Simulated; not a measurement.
# Timings for AlNH4: PBE, full CI and more

AlNH4 has 6 atoms, and is taken here with a charge of −1 and with spin multiplicity 2. A run at the full CI/STO-3G level (18 basis functions) took 5.1 s, on 1 thread of an Intel Xeon Platinum 8488C (Sapphire Rapids).

Neighbour distances: Al–N 1.78 Å, Al–H 1.54 Å, N–H 1.01 Å. Single points, computed with an electronic-structure code. Settings: STO-3G (18 functions); unrestricted. Hardware for each run: 1 thread of an Intel Xeon Platinum 8488C (Sapphire Rapids).

| Method | Energy (hartree) | Correlation energy (hartree) | Wall time | Notes |
| --- | --- | --- | --- | --- |
| PBE | −295.40916 | – | 1.9 s |  |
| revPBE | −295.56674 | – | 1.8 s |  |
| r²SCAN | −295.58473 | – | 4.2 s |  |
| HF | −294.76894 | – | 0.12 s |  |
| B3LYP | −295.64973 | – | 2.1 s |  |
| HSE06 | −295.45466 | – | 1.8 s |  |
| ωB97M-V | −295.63738 | – | 16 s |  |
| B2PLYP | −295.39565 | – | 1.6 s | 6 frozen orbitals |
| MP2 | −294.83425 | −0.06531 | 0.12 s | 6 frozen orbitals |
| RPA@PBE | −294.91232 | −0.15672 | 1.9 s | 6 frozen orbitals |
| CCSD(T) | −294.86075 | −0.09181 | 0.28 s | 6 frozen orbitals |
| CCSDT | −294.86097 | −0.09203 | 0.87 s | 6 frozen orbitals |
| CCSDT(Q) | −294.86099 | −0.09205 | 1.1 s | 6 frozen orbitals |
| CCSDTQ | −294.86099 | −0.09205 | 39 s | 6 frozen orbitals |
| full CI | −294.86098 | – | 5.1 s | 6 frozen orbitals |

No ratio to PBE is drawn for the higher levels, because of different settings or searches for a lower state. CCSDTQ lies 0.24 millihartree below CCSD(T).

The full CI run was launched with `dft run in.yaml --threads 1 --pin off --max-ram 2610MiB --events-out events.jsonl --progress --plain --runs-dir runs`.

Each time is the wall time of a single run on a shared host, where other jobs can slow it. The program was a development build of December 2026, and later builds may differ in speed. Unless noted, its times include a search for a lower state from other starts. Results belong to these settings; their convergence is not shown here.
